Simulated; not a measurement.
# CH6BS at 6 levels of theory: results, times and hardware

CH6BS has 9 atoms, and is taken here with a charge of +1 and with spin multiplicity 1. A run at the CCSD(T)/def2-TZVPP level (188 basis functions) took 27 s, on 2 threads of an Arm Neoverse V2. Every run below took under a minute.

Neighbour distances include: C–S 1.62 Å, B–C 1.51 Å, S–H 1.35 to 1.38 Å, C–H 1.08 Å. Single points, computed with an electronic-structure code. Settings: def2-TZVPP (188 functions). Each one ran with 2 threads of an Arm Neoverse V2.
- PBE-D4: 1.4 s; energy −464.09409 hartree
- r²SCAN-D4: 3.1 s; energy −464.29392 hartree
- B3LYP-D4: 2.3 s; energy −464.39944 hartree
- PBE0-D4: 2.1 s; energy −464.13923 hartree, HOMO–LUMO gap 6.18 eV
- ωB97M-V: 6.5 s; energy −464.28445 hartree
- CCSD(T) (7 frozen orbitals): 27 s; energy −463.72252 hartree, correlation energy −0.52909 hartree

At the same numerical settings on the same kind of machine, r²SCAN-D4 took about 2.1 times as long as PBE-D4, ωB97M-V about 4.5 times and CCSD(T) about 18 times.

The CCSD(T) run was launched with `dft run in.yaml --threads 2 --pin off --events-out ev --progress --plain --max-ram 4352MiB`.

Each time is the wall time of a single run on a host shared with other jobs, which makes it rough. The program was a development build of December 2026, and later builds may differ in speed. Unless noted, its times include a search for a lower state from other starts. The results hold for the settings shown, and need not be converged.
